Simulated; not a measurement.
# How long does B3LYP take for CH5FNSi?

CH5FNSi (SMILES C[NH+]=[SiH]F) has 9 atoms, and is taken here with a charge of +1 and with spin multiplicity 1. A geometry optimisation at the B3LYP/6-31G* level (74 basis functions) took 30 s, on 1 thread of an Arm Neoverse V1. Every run below took under a minute.

Neighbour distances include: Si–F 1.57 Å, Si–N 1.66 Å, C–N 1.46 Å, Si–H 1.43 Å. Single points, computed with an electronic-structure code. Hardware for each run: 2 threads of an AMD EPYC 7R43 (Zen 3).
- r²SCAN-D4 (def2-SVP, 85 functions; no search from other starts): 2.0 s; energy −484.60623 hartree, HOMO–LUMO gap 4.85 eV
- HF (STO-3G, 29 functions): 0.31 s; energy −477.53727 hartree

No cost ratio is given, since the runs differ in settings.

Neighbour distances at the start include: Si–F 1.57 Å, Si–N 1.66 Å, C–N 1.46 Å, Si–H 1.43 Å. Geometry optimisation, computed with an electronic-structure code. Settings: 6-31G* (74 functions). B3LYP took 30 s on 1 thread of an Arm Neoverse V1. Result: energy −484.97915 hartree.

The B3LYP/6-31G* run was launched with `dft run input.yaml --threads 1 --pin off --max-ram 2048MiB --backend cpu --events-out ev --progress --plain --runs-dir out`.

Each time is the wall time of a single run on a shared host, where other jobs can slow it. The times of the program are those of a development build of December 2026. Unless noted, its times include a search for a lower state from other starts. Results belong to these settings; their convergence is not shown here.
